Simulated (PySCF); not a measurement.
The cost of calculations on CHEuN

CHEuN has 4 atoms, and is taken here with a charge of +3 and with spin multiplicity 1. A run at the TPSSh level (66 basis functions) took 14 s in PySCF, on 2 threads of an Intel Xeon at 2.5 GHz (Skylake/Cascade Lake), building on an earlier run. Every run below took under a minute.

Neighbour distances: Eu–N 2.25 Å, Eu–C 3.42 Å, C–N 1.17 Å, C–H 1.12 Å. Single points with forces, run with PySCF 2.14.0. Settings: Eu lcecp-1-SVP with ECP52, N def2-SVP, C def2-SVP, H def2-SVP (66 functions); density fitting; 6 f electrons in the core, outside the multiplicity; started from an earlier run. Each one ran with 2 threads of an Intel Xeon at 2.5 GHz (Skylake/Cascade Lake).

Method  Energy (hartree)  HOMO–LUMO gap (eV)  Wall time
TPSS    −127.39428        5.07                15 s
TPSSh   −127.37640        5.96                14 s

No cost ratio is given, because of a start from an earlier run.

The TPSSh run was launched with:
    OMP_NUM_THREADS=2 python run.py

Times are wall-clock times, each measured once on a shared host, where other jobs can slow it. Results belong to these settings; their convergence is not shown here.
